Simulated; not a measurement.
# What HF and r²SCAN cost for SiNSeF

SiNSeF (SMILES N#[Si][Se]F) has 4 atoms, and is taken here as neutral and with spin multiplicity 1. A run at the r²SCAN-D4/def2-SVP level (78 basis functions) took 3.3 s, on 1 thread of an Intel Xeon at 2.5 GHz (Skylake/Cascade Lake). Every run below took under ten seconds.

Neighbour distances: Si–Se 2.27 Å, Se–F 1.84 Å, Si–N 1.56 Å. Single points, run with an electronic-structure code. Hardware for each run: 1 thread of an Intel Xeon at 2.5 GHz (Skylake/Cascade Lake).

| Method | Basis | Energy (hartree) | Wall time | Notes |
| --- | --- | --- | --- | --- |
| r²SCAN-D4 | def2-SVP (78 functions) | −2844.90061 | 3.3 s | no search from other starts |
| HF | STO-3G (37 functions) | −2810.74235 | 1.1 s |  |

No cost ratio is given, since the runs differ in settings.

The r²SCAN-D4/def2-SVP run was launched with `dft run input.yaml --threads 1 --pin off --max-ram 2610MiB --events-out events.jsonl --progress --plain --runs-dir runs`.

Each time is the wall time of a single run on a host shared with other jobs, which makes it rough. The program was a development build of December 2026, and later builds may differ in speed. Unless noted, its times include a search for a lower state from other starts. The results hold for the settings shown, and need not be converged.
